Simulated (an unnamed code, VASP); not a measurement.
How long does HSE06 take for CaB15N15?

The system is a supercell of composition CaB15N15 with a charge of +1 per cell. A run at the HSE06 level (31 atoms, 1×1×1 shifted k mesh) finished in 17 s in the unnamed code, on 8 threads of an Arm Neoverse V2, building on an earlier run.

Cell: 31 atoms, edges of 6.277 Å, angles of 109.5°, 6.14 Å³ per atom. Single points with forces, computed with the unnamed code. Settings: a 1×1×1 shifted k mesh; spin-polarised; total moment held. Hardware for each run: 8 threads of an Arm Neoverse V2.

Method  Basis                         Gap (eV)  Largest force (eV/Å)  Net moment (μB)  Wall time  Notes
PBE     PAW (an earlier set), 550 eV  0.94      0.007                 1.00             2.4 s
r²SCAN  PAW (an earlier set), 500 eV  1.46      0.167                 1.00             4.1 s
HSE06   PAW (an earlier set), 420 eV  1.97      0.255                 1.00             17 s       started from an earlier run; also populations, field gradients and analysis of states

No ratio to PBE is drawn for r²SCAN or HSE06, since the runs differ in settings. At one k point in this cell, the results of HSE06 may be off.

The cell is the same as above. Single points with forces, stress and populations, run with VASP 6.6.1. Settings: a 1×1×1 shifted k mesh; spin-polarised; total moment held.

Method  Basis                      Largest force (eV/Å)  Net moment (μB)  Hardware                                                 Notes
PBE     PAW (B, Ca_sv, N), 520 eV  0.105                 1.00             1 MPI rank, Intel Xeon Platinum 8259CL (Cascade Lake)    symmetry off
r²SCAN  PAW (B, Ca_sv, N), 580 eV  0.145                 1.00             1 MPI rank, Intel Xeon Platinum 8481C (Sapphire Rapids)  also fields on a grid
HSE06   PAW (B, Ca_sv, N), 520 eV  0.202                 1.00             1 MPI rank, Intel Xeon Platinum 8559C (Emerald Rapids)   PRECFOCK = Fast; also field gradients

The HSE06 (unnamed code) run was launched with:
    dft run input.yaml --threads 8 --pin off --max-ram 19783MiB --backend cpu --events-out ev --progress --plain --runs-dir out

Each time is the wall time of a single run on a shared host, where other jobs can slow it. The unnamed code was a development build of December 2026, and later builds may differ in speed. With spin, its times can include a search for a lower state. Gaps lie between the cell's highest filled and lowest empty level on the k mesh. The 1×1×1 mesh is coarse, and a denser one would cost more. Results belong to these settings; their convergence is not shown here.
